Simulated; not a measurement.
What LDA and CCSD(T) cost for C3H7Cl2In

C3H7Cl2In (SMILES C[CH](C)[In]([Cl])[Cl]) has 13 atoms, and is taken here as neutral and with spin multiplicity 1. A run at the CCSD(T)/def2-SVP level (139 basis functions) needed 23 s, on 4 threads of an Arm Neoverse V2. Every run below took under a minute.

Neighbour distances: In–Cl 2.33 Å, In–C 2.16 Å, C–C 1.52 Å, C–H 1.09 to 1.10 Å. Single points, run with an electronic-structure code. Settings: core potential. Each run used 4 threads of an Arm Neoverse V2.

Method      Basis                       Energy (hartree)  Correlation energy (hartree)  HOMO–LUMO gap (eV)  Dipole (D)  Wall time  Notes
LDA         def2-TZVPP (325 functions)  −1224.82702       –                             4.13                –           2.4 s
revPBE-D4   def2-TZVPP (325 functions)  −1229.12182       –                             4.32                –           3.9 s
B97M-V      def2-TZVPP (325 functions)  −1229.01877       –                             4.65                –           19 s
r²SCAN-D4   def2-TZVPP (325 functions)  −1229.18955       –                             4.71                4.42        9.5 s      also forces
HSE06-D4    def2-TZVPP (325 functions)  −1228.78519       –                             5.48                –           8.0 s
PBE0-D4     def2-TZVPP (325 functions)  −1228.80988       –                             6.24                –           7.0 s
r²SCANh-D4  def2-TZVPP (325 functions)  −1229.16941       –                             5.43                –           12 s
B2PLYP      def2-TZVPP (325 functions)  −1228.66036       –                             –                   –           13 s       17 frozen orbitals
MP2         def2-TZVPP (325 functions)  −1227.25797       −1.18684                      –                   –           8.5 s      17 frozen orbitals
RPA@PBE     def2-TZVPP (325 functions)  −1227.89527       −1.89990                      –                   –           12 s       17 frozen orbitals
CCSD(T)     def2-SVP (139 functions)    −1226.49272       −0.87165                      –                   –           23 s       17 frozen orbitals

On like hardware and at like settings, B2PLYP/def2-TZVPP took about 5.3 times as long as LDA/def2-TZVPP, MP2/def2-TZVPP about 3.6 times and RPA@PBE/def2-TZVPP about 5.1 times. No ratio to LDA/def2-TZVPP is drawn for r²SCAN-D4/def2-TZVPP or CCSD(T)/def2-SVP, since the runs differ in settings.

The CCSD(T)/def2-SVP run was launched with:
    dft run in.yaml --threads 4 --pin off --events-out ev --progress --plain --max-ram 11315MiB

Each time is the wall time of a single run on a shared host, where other jobs can slow it. The times of the program are those of a development build of December 2026. Unless noted, its times include a search for a lower state from other starts. Results belong to these settings; their convergence is not shown here.
